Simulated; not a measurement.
# C2H4AlN at 7 levels of theory: results, times and hardware

C2H4AlN has 8 atoms, and is taken here with a charge of +1 and with spin multiplicity 2. A run at the MP2/def2-QZVPP level (361 basis functions) needed 2.5 min, on 2 threads of an Arm Neoverse V1.

Neighbour distances include: Al–C 1.91 to 1.94 Å, C–N 1.26 Å, C–C 1.52 Å, Al–H 1.58 Å. Single points, computed with an electronic-structure code. Settings: unrestricted. Hardware for each run: 2 threads of an Arm Neoverse V1.

| Method | Basis | Energy (hartree) | Correlation energy (hartree) | Wall time | Notes |
| --- | --- | --- | --- | --- | --- |
| PBE-D4 | def2-TZVPP (191 functions) | −375.16448 | – | 4.9 s |  |
| r²SCAN-D4 | def2-TZVPP (191 functions) | −375.35638 | – | 12 s |  |
| B3LYP-D4 | def2-TZVPP (191 functions) | −375.48937 | – | 7.5 s |  |
| PBE0-D4 | def2-TZVPP (191 functions) | −375.18518 | – | 8.0 s |  |
| ωB97M-V | def2-TZVPP (191 functions) | −375.38091 | – | 27 s |  |
| B2PLYP | def2-TZVPP (191 functions) | −375.22683 | – | 27 s | 8 frozen orbitals |
| MP2 | def2-TZVPP (191 functions) | −374.66105 | −0.55694 | 26 s | 8 frozen orbitals |
| MP2 | def2-QZVPP (361 functions) | −374.71080 | −0.59407 | 2.5 min | 8 frozen orbitals |

No ratio to PBE-D4/def2-TZVPP is drawn for the higher levels, because of different settings or searches for a lower state.

The MP2/def2-QZVPP run was launched with `dft run in.yaml --threads 2 --pin off --events-out ev --progress --plain --max-ram 4352MiB`.

Each time is the wall time of a single run on a host shared with other jobs, which makes it rough. The times of the program are those of a development build of December 2026. Unless noted, its times include a search for a lower state from other starts. Results belong to these settings; their convergence is not shown here.
